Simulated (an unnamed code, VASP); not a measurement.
# EuSe at 3 levels of theory: results, times and hardware

The system is a crystal of composition EuSe. A run at the HSE06 level (2 atoms, 6×6×4 k mesh) needed 1.7 min in the unnamed code, on 2 threads of an Arm Neoverse V1, building on an earlier run.

Cell: 2 atoms, space group P-6m2, edges of 4.259, 4.259 and 3.908 Å, angles of 90°, 90° and 120°, 30.70 Å³ per atom. Single points with forces, stress and populations, run with the unnamed code. Settings: plane waves to 420 eV with PAW. Each run used 2 threads of an Arm Neoverse V1.

| Method | k mesh | Gap (eV) | Pressure (GPa) | Net moment (μB) | Wall time | Notes |
| --- | --- | --- | --- | --- | --- | --- |
| PBE+U | 6×6×6 | none | −4.6 | – | 9.1 s | U = 6 eV on Eu; no spin polarisation |
| HSE06 | 6×6×4 | 1.54 | −0.4 | 7.00 | 1.7 min | spin-polarised; started from an earlier run; also fields on a grid |

No cost ratio is given, since the runs differ in settings.

Another cell: 2 atoms, space group P-6m2, edges of 4.195, 4.195 and 4.094 Å, angles of 90°, 90° and 120°, 31.19 Å³ per atom. Single points with forces and stress, run with VASP 6.6.1. Settings: a 5×5×5 k mesh.

| Method | Basis | Gap (eV) | Pressure (GPa) | Net moment (μB) | Hardware | Notes |
| --- | --- | --- | --- | --- | --- | --- |
| PBE+U | PAW (Eu, Se), 600 eV | 0.35 | −1.3 | 7.00 | 1 MPI rank, AMD EPYC 7R13 (Zen 3) | U = 4 eV on Eu; spin-polarised; also populations |
| r²SCAN+U | PAW (Eu, Se), 520 eV | none | −9.6 | – | 1 MPI rank, Intel Xeon 6975P-C (Granite Rapids) | U = 7 eV on Eu; no spin polarisation; also fields on a grid |

The HSE06 run was launched with `dft run input.yaml --threads 2 --pin off --max-ram 2662MiB --backend cpu --events-out ev --progress --plain --runs-dir out`.

Each time is the wall time of a single run on a host shared with other jobs, which makes it rough. The unnamed code was a development build of December 2026, and later builds may differ in speed. With spin, its times can include a search for a lower state. Gaps are read on the k mesh, which can miss the band edges. The results hold for the settings shown, and need not be converged.
